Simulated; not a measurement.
How long does CCSD(T) take for B2SiH5?

B2SiH5 has 8 atoms, and is taken here as neutral and with spin multiplicity 2. A run at the CCSD(T)/def2-TZVPP level (174 basis functions) took 74 s, on 2 threads of an Arm Neoverse V2.

Neighbour distances: B–Si 1.90 to 1.92 Å, Si–H 1.49 Å, B–H 1.18 to 1.31 Å. Single points, run with an electronic-structure code. Settings: def2-TZVPP (174 functions); unrestricted. Hardware for each run: 2 threads of an Arm Neoverse V2.

Method     Energy (hartree)  Correlation energy (hartree)  Wall time  Notes
PBE-D4     −341.83827        –                             2.6 s
r²SCAN-D4  −342.01465        –                             7.5 s
B3LYP-D4   −342.12054        –                             4.5 s
PBE0-D4    −341.88021        –                             4.4 s
ωB97M-V    −342.00642        –                             27 s
CCSD(T)    −341.47673        −0.38384                      74 s       7 frozen orbitals

No ratio to PBE-D4 is drawn for the higher levels, because of different settings or searches for a lower state.

The CCSD(T) run was launched with:
    dft run in.yaml --threads 2 --pin off --events-out ev --progress --plain --max-ram 4352MiB

Times are wall-clock times, each measured once on a host shared with other jobs, which makes it rough. The times of the program are those of a development build of December 2026. Unless noted, its times include a search for a lower state from other starts. The results hold for the settings shown, and need not be converged.
